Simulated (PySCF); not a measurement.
# C3H6B2F3N: results and run times by method

C3H6B2F3N (SMILES BC(BN)C(F)=C(F)F) has 15 atoms, and is taken here as neutral and with spin multiplicity 1. An NMR calculation at the PBE0/pcSseg-0 level (93 basis functions) needed 9.6 s in PySCF, on 1 thread of an Arm Neoverse V1.

Neighbour distances include: C–F 1.33 to 1.36 Å, C–C 1.33 to 1.48 Å, B–N 1.37 Å, B–C 1.56 to 1.63 Å. NMR calculations, computed with PySCF 2.14.0 (with in-house routines). Settings: density fitting. Each run used 1 thread of an Arm Neoverse V1.

| Method | Basis | Mean C shielding (ppm) | Mean H shielding (ppm) | HOMO–LUMO gap (eV) | Wall time | Notes |
| --- | --- | --- | --- | --- | --- | --- |
| KT3 | pcSseg-1 (183 functions) | 70.6 | 26.06 | 3.11 | 25 s | continuum solvent, water |
| PBE0 | pcSseg-0 (93 functions) | 67.2 | 27.06 | 5.24 | 9.6 s | also field gradients |

No ratio is drawn from the two times, since the runs differ in settings.

Times are wall-clock times, each measured once on a shared host, where other jobs can slow it. The results hold for the settings shown, and need not be converged.
